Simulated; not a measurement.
# C6H18PdS2 at 6 levels of theory: results, times and hardware

C6H18PdS2 has 27 atoms, and is taken here as neutral and with spin multiplicity 1. A run at the RPA@PBE/def2-SVP level (241 basis functions) finished in 18 s, on 4 threads of an Arm Neoverse V1, building on an earlier run. Every run below took under a minute.

Neighbour distances: Pd–S 2.44 to 2.45 Å, Pd–C 2.04 Å, C–S 1.82 Å, C–H 1.11 Å. Single points, computed with an electronic-structure code. Settings: no search from other starts; started from an earlier run. Hardware for each run: 4 threads of an Arm Neoverse V1.

| Method | Basis | Energy (hartree) | Correlation energy (hartree) | HOMO–LUMO gap (eV) | Wall time | Notes |
| --- | --- | --- | --- | --- | --- | --- |
| PBE-D4 | def2-SVP (241 functions) | −1162.67510 | – | 3.67 | 5.5 s | core potential |
| r²SCAN-D4 | def2-TZVP (408 functions) | −1163.74787 | – | 3.93 | 20 s | core potential |
| HF | STO-3G (93 functions) | −5910.57498 | – | 11.91 | 2.8 s |  |
| PBE0-D4 | def2-SVP (241 functions) | −1162.75054 | – | 5.67 | 9.5 s | core potential |
| MP2 | def2-SVP (241 functions) | −1160.88768 | −1.62246 | – | 9.5 s | 16 frozen orbitals; core potential |
| RPA@PBE | def2-SVP (241 functions) | −1161.75277 | −2.58569 | – | 18 s | 16 frozen orbitals; core potential |

No ratio to PBE-D4/def2-SVP is drawn for the higher levels, because of different settings or a start from an earlier run.

The RPA@PBE/def2-SVP run was launched with `dft run in.yaml --threads 4 --pin off --events-out ev --progress --plain --max-ram 9574MiB`.

Times are wall-clock times, each measured once on a shared host, where other jobs can slow it. The times of the program are those of a development build of December 2026. Results belong to these settings; their convergence is not shown here.
